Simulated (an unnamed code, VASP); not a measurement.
# How long does HSE06 take for Cu6Br5Cl?

The system is an interface cell of composition Cu6Br5Cl. A run at the HSE06 level (12 atoms, 4×4×1 k mesh) finished in 37 s in the unnamed code, on 7 threads of an Arm Neoverse V2.

Cell: 12 atoms, edges of 3.740, 3.740 and 20.163 Å, angles of 90°, 90° and 120°. Single point with forces, populations and analysis of states, run with the unnamed code. Settings: plane waves to 420 eV with PAW; a 4×4×1 k mesh; no spin polarisation. HSE06 took 37 s on 7 threads of an Arm Neoverse V2. Result: gap 2.24 eV, largest force 0.065 eV/Å.

The cell is the same as above. Single point with forces and stress, computed with VASP 6.6.1. Settings: plane waves to 520 eV with PAW (Br, Cl, Cu); a 6×6×2 k mesh; no spin polarisation; PBEsol. Result: gap 0.50 eV, largest force 0.022 eV/Å.

The HSE06 run was launched with `dft run in.yaml --threads 7 --pin off --max-ram 13300MiB --runs-dir r --events-out ev --progress --plain`.

Times are wall-clock times, each measured once on a shared host, where other jobs can slow it. The times of the unnamed code are those of a development build of December 2026. Gaps lie between the cell's highest filled and lowest empty level on the k mesh. The results hold for the settings shown, and need not be converged.
